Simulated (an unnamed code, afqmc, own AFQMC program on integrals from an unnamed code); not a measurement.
Timings for VNH2OCl: PBE, CCSD(T) and more

VNH2OCl has 6 atoms, and is taken here as neutral and with spin multiplicity 4, which need not be its ground state. A run at the CCSD(T)/def2-TZVPP level (196 basis functions) needed 30 s in the unnamed code, on one NVIDIA H100 GPU and 1 thread of an AMD EPYC 7R13 (Zen 3).

Neighbour distances include: V–Cl 2.20 Å, V–O 1.76 Å, V–N 1.82 Å, O–H 0.96 Å. Single points, computed with the unnamed code. Settings: unrestricted. Hardware for each run: one NVIDIA H100 GPU and 1 thread of an AMD EPYC 7R13 (Zen 3).

Method   Basis                       Energy (hartree)  Correlation energy (hartree)  Wall time  Notes
PBE      def2-TZVP (156 functions)   −1534.94315       –                             6.0 s
r²SCAN   def2-TZVP (156 functions)   −1535.37508       –                             6.5 s
B3LYP    def2-TZVP (156 functions)   −1535.52436       –                             3.1 s
PBE0     def2-TZVP (156 functions)   −1534.98042       –                             4.5 s
ωB97M-V  def2-TZVP (156 functions)   −1535.34829       –                             9.0 s
B2PLYP   def2-TZVP (156 functions)   −1534.99575       –                             6.5 s      16 frozen orbitals
MP2      def2-QZVPP (337 functions)  −1533.82947       −0.78919                      21 s       16 frozen orbitals
CCSD(T)  def2-TZVPP (196 functions)  −1533.80764       −0.80455                      30 s       16 frozen orbitals

No ratio to PBE/def2-TZVP is drawn for the higher levels, because of different settings or searches for a lower state.

The geometry is the same as above. Single point, run with afqmc (an in-house AFQMC program). Settings: def2-SVP (87 functions); unrestricted; 25 correlated electrons; integrals made beforehand; AFQMC/CISD (phaseless, with the CISD trial state; statistical error 0.31 millihartree). Result: energy −1533.15918 hartree.

The CCSD(T)/def2-TZVPP run was launched with:
    dft run in.yaml --threads 1 --pin off --events-out ev --progress --plain --max-ram 16896MiB --backend cuda --devices 0, --max-vram 18GiB

Each time is the wall time of a single run on a host shared with other jobs, which makes it rough. Other jobs may have used the GPU too. The unnamed code was a development build of December 2026, and later builds may differ in speed. Unless noted, its times include a search for a lower state from other starts. The results hold for the settings shown, and need not be converged.
